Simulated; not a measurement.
# How long does r²SCAN take for PtO2?

The system is a crystal of composition PtO2. A relaxation of cell and atoms at the r²SCAN level (6 atoms, 6×6×8 k mesh) needed 2.2 min, on 1 thread of an Arm Neoverse V1. Every run below took under five minutes.

Starting cell: 6 atoms, space group Pnnm, edges of 4.549, 4.588 and 3.176 Å, angles of 90°, 11.05 Å³ per atom. Relaxations of cell and atoms, computed with an electronic-structure code. Settings: a 6×6×8 k mesh; no spin polarisation. Hardware for each run: 1 thread of an Arm Neoverse V1.

| Method | Basis | Relaxed volume (Å³/atom) | Gap (eV) | Wall time |
| --- | --- | --- | --- | --- |
| PBE-D3(BJ) | PAW, 420 eV | 10.84 | 0.63 | 57 s |
| r²SCAN | PAW, 500 eV | 10.71 | 0.91 | 2.2 min |

No cost ratio is given, since the runs differ in settings.

The r²SCAN run was launched with `dft run input.yaml --threads 1 --pin off --max-ram 2560MiB --backend cpu --events-out ev --progress --plain --runs-dir out`.

Each time is the wall time of a single run on a shared host, where other jobs can slow it. The program was a development build of December 2026, and later builds may differ in speed. Gaps are read on the k mesh, which can miss the band edges. The results hold for the settings shown, and need not be converged.
